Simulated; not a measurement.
# The cost of calculations on CHCl2SiSn

CHCl2SiSn (SMILES Cl[CH]1[Si]=[Sn]1[Cl]) has 6 atoms, and is taken here as neutral and with spin multiplicity 2. A run at the r²SCAN-D4/def2-SVP level (99 basis functions) finished in 6.6 s, on 2 threads of an Arm Neoverse V2.

Neighbour distances include: Sn–Cl 2.40 Å, Sn–Si 2.69 Å, Sn–C 2.57 Å, C–Cl 1.77 Å. Single points, computed with an electronic-structure code. Settings: unrestricted. Hardware for each run: 2 threads of an Arm Neoverse V2.
- r²SCAN-D4 (def2-SVP, 99 functions; no search from other starts; core potential): 6.6 s; energy −1462.43784 hartree
- HF (STO-3G, 60 functions): 6.6 s; energy −7196.01019 hartree

No ratio is drawn from the two times, since the runs differ in settings. ⟨S²⟩ of the unrestricted determinant reaches 0.96, against 0.75 for a pure spin state.

The r²SCAN-D4/def2-SVP run was launched with `dft run input.yaml --threads 2 --pin off --max-ram 4350MiB --events-out events.jsonl --progress --plain --runs-dir runs`.

Each time is the wall time of a single run on a shared host, where other jobs can slow it. The program was a development build of December 2026, and later builds may differ in speed. Unless noted, its times include a search for a lower state from other starts. The results hold for the settings shown, and need not be converged.
